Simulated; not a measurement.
# The cost of calculations on CH5FSSiZn

CH5FSSiZn (SMILES C[SiH2][S][Zn][F]) has 10 atoms, and is taken here as neutral and with spin multiplicity 1. A run at the CCSD(T)/def2-TZVPP level (280 basis functions) finished in 3.3 min, on 4 threads of an Intel Xeon Platinum 8175M (Skylake). Every run below took under five minutes.

Neighbour distances include: Zn–S 2.14 Å, Zn–F 1.75 Å, Si–S 2.15 Å, Si–C 1.87 Å. Single points, computed with an electronic-structure code. Hardware for each run: 4 threads of an Intel Xeon Platinum 8175M (Skylake).

| Method | Basis | Energy (hartree) | Correlation energy (hartree) | HOMO–LUMO gap (eV) | Dipole (D) | Wall time | Notes |
| --- | --- | --- | --- | --- | --- | --- | --- |
| LDA | def2-TZVPP (280 functions) | −2601.77666 | – | 4.05 | – | 1.8 s |  |
| BLYP-D4 | def2-TZVPP (280 functions) | −2608.29212 | – | 4.06 | – | 2.6 s |  |
| B97M-V | def2-TZVPP (280 functions) | −2607.66428 | – | 4.61 | – | 10 s |  |
| r²SCAN-D4 | def2-TZVPP (280 functions) | −2608.10045 | – | 4.74 | 1.97 | 6.0 s | also forces |
| HSE06-D4 | def2-TZVPP (280 functions) | −2607.55846 | – | 5.51 | – | 5.5 s |  |
| LC-ωPBE | def2-TZVPP (280 functions) | −2607.71856 | – | 11.10 | – | 3.7 s |  |
| PBE0-D4 | def2-TZVPP (280 functions) | −2607.58105 | – | 6.28 | – | 4.8 s |  |
| PBE-QIDH | def2-TZVPP (280 functions) | −2607.14228 | – | – | – | 7.5 s | 21 frozen orbitals |
| MP2 | def2-QZVPP (504 functions) | −2606.07880 | −1.33002 | – | – | 28 s | 21 frozen orbitals |
| RPA@PBE | def2-TZVPP (280 functions) | −2606.42081 | −1.83733 | – | – | 6.0 s | 21 frozen orbitals |
| CCSD(T) | def2-TZVPP (280 functions) | −2605.94726 | −1.26919 | – | – | 3.3 min | 21 frozen orbitals |

With matching settings and hardware, PBE-QIDH/def2-TZVPP took about 4.2 times as long as LDA/def2-TZVPP, RPA@PBE/def2-TZVPP about 3.3 times and CCSD(T)/def2-TZVPP about 110 times. No ratio to LDA/def2-TZVPP is drawn for r²SCAN-D4/def2-TZVPP or MP2/def2-QZVPP, since the runs differ in settings.

The CCSD(T)/def2-TZVPP run was launched with `dft run in.yaml --threads 4 --pin off --events-out ev --progress --plain --max-ram 10444MiB`.

Times are wall-clock times, each measured once on a shared host, where other jobs can slow it. The program was a development build of December 2026, and later builds may differ in speed. Unless noted, its times include a search for a lower state from other starts. Results belong to these settings; their convergence is not shown here.
